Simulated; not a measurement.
# The cost of calculations on B3H3Se3

B3H3Se3 has 9 atoms, and is taken here as neutral and with spin multiplicity 3, which need not be its ground state. A run at the PBE0-D4/def2-TZVP level (255 basis functions) needed 92 s, on 4 threads of an Arm Neoverse V2.

Neighbour distances: B–Se 1.94 Å, B–H 1.20 Å. Single points, run with an electronic-structure code. Settings: def2-TZVP (255 functions); unrestricted; no search from other starts. Each one ran with 4 threads of an Arm Neoverse V2.
- PBE-D4 (started from an earlier run): 24 s; energy −7279.83547 hartree
- r²SCAN-D4 (started from an earlier run): 55 s; energy −7280.94430 hartree
- PBE0-D4: 92 s; energy −7280.06996 hartree

No ratio to PBE-D4 is drawn for r²SCAN-D4 or PBE0-D4, because of different settings or a start from an earlier run.

The PBE0-D4 run was launched with `dft run in.yaml --threads 4 --pin off --events-out ev --progress --plain --max-ram 4787MiB`.

Each time is the wall time of a single run on a host shared with other jobs, which makes it rough. The times of the program are those of a development build of December 2026. The results hold for the settings shown, and need not be converged.
